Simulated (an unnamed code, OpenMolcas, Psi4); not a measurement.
The cost of calculations on B2H5F

B2H5F has 8 atoms, and is taken here as neutral and with spin multiplicity 1. A run at the CCSD(T)/def2-TZVPP level (163 basis functions) took 7.5 s in the unnamed code, on 4 threads of an Arm Neoverse V2, building on an earlier run.

Neighbour distances: B–F 1.35 Å, B–B 1.77 Å, B–H 1.20 to 1.37 Å. Single points, computed with the unnamed code. Settings: no search from other starts. Each one ran with 4 threads of an Arm Neoverse V2.

Method      Basis                       Energy (hartree)  Correlation energy (hartree)  HOMO–LUMO gap (eV)  Dipole (D)  Wall time  Notes
BLYP-D4     def2-TZVP (123 functions)   −152.59793        –                             6.74                –           0.50 s     started from an earlier run
PBE-D4      def2-TZVP (123 functions)   −152.44971        –                             6.60                –           0.45 s     started from an earlier run
B97M-V      def2-TZVP (123 functions)   −152.62248        –                             7.31                –           1.8 s      started from an earlier run
r²SCAN-D4   def2-TZVP (123 functions)   −152.56083        –                             7.32                0.83        1.1 s      started from an earlier run; also forces
HF          6-31G (37 functions)        −151.66211        –                             16.92               –           0.10 s
HSE06-D4    def2-TZVP (123 functions)   −152.45962        –                             8.35                –           0.55 s     started from an earlier run
r²SCAN0-D4  def2-TZVP (123 functions)   −152.54676        –                             9.60                –           1.0 s      started from an earlier run
ωB97M-V     def2-TZVP (123 functions)   −152.56776        –                             13.48               –           1.7 s      started from an earlier run
PBE-QIDH    def2-TZVP (123 functions)   −152.44306        –                             –                   –           0.80 s     3 frozen orbitals; started from an earlier run
MP2         def2-TZVP (123 functions)   −152.28657        −0.48926                      –                   –           0.35 s     3 frozen orbitals; started from an earlier run
RPA@PBE     def2-TZVP (123 functions)   −152.58973        −0.82656                      –                   –           0.85 s     3 frozen orbitals; started from an earlier run
CCSD(T)     def2-TZVPP (163 functions)  −152.34708        −0.54875                      –                   –           7.5 s      3 frozen orbitals; started from an earlier run

No ratio to PBE-D4/def2-TZVP is drawn for the higher levels, because of different settings or a start from an earlier run.

Another geometry was used too. Neighbour distances: B–F 1.34 Å, B–B 1.83 Å, B–H 1.17 to 1.36 Å. Single points, run with Psi4 1.11.

Method      Basis                        Energy (hartree)  Correlation energy (hartree)  HOMO–LUMO gap (eV)  Dipole (D)  Hardware                                    Notes
PBE0        def2-SVPD (103 functions)    −152.29203        –                             9.12                0.94        1 thread, Intel Xeon at 2.6 GHz (Ice Lake)
DSD-PBEP86  aug-cc-pVDZ (114 functions)  −152.29096        –                             –                   –           1 thread, AMD EPYC 7R43 (Zen 3)             3 frozen orbitals; density fitting for correlation
MP3         aug-cc-pVDZ (114 functions)  −152.18789        −0.44541                      –                   –           1 thread, AMD EPYC 7R43 (Zen 3)             3 frozen orbitals
CCSD(T)     6-31+G* (64 functions)       −152.12062        −0.39117                      –                   –           1 thread, AMD EPYC 9R45 (Zen 5)             3 frozen orbitals

No ratio to PBE0/def2-SVPD is drawn for DSD-PBEP86/aug-cc-pVDZ, MP3/aug-cc-pVDZ or CCSD(T)/6-31+G*, since the runs differ in hardware and settings. A busy host probably lengthened the run of CCSD(T)/6-31+G*.

The geometry is the same as just above. Single points, run with OpenMolcas 26.06. Each run used 1 thread of an Intel Xeon at 2.8 GHz (Skylake/Cascade Lake).

Method   Basis                    Energy (hartree)  Correlation energy (hartree)  HOMO–LUMO gap (eV)  Dipole (D)  Notes
BLYP     def2-SVP (67 functions)  −152.39760        –                             6.73                0.63        also forces
HF       def2-SVP (67 functions)  −151.61444        –                             16.87               1.11        also forces
PBE0     def2-SVP (67 functions)  −152.28346        –                             9.20                0.80        also forces
CCSD(T)  6-31+G* (64 functions)   −152.12062        −0.39117                      –                   –           3 frozen orbitals

At the same numerical settings on the same kind of machine, PBE0/def2-SVP took about as long as BLYP/def2-SVP. No ratio to BLYP/def2-SVP is drawn for CCSD(T)/6-31+G*, since the runs differ in settings.

The CCSD(T)/def2-TZVPP run was launched with:
    dft run in.yaml --threads 4 --pin off --events-out ev --progress --plain --max-ram 3916MiB

Times are wall-clock times, each measured once on a shared host, where other jobs can slow it. The times of the unnamed code are those of a development build of December 2026. Results belong to these settings; their convergence is not shown here.
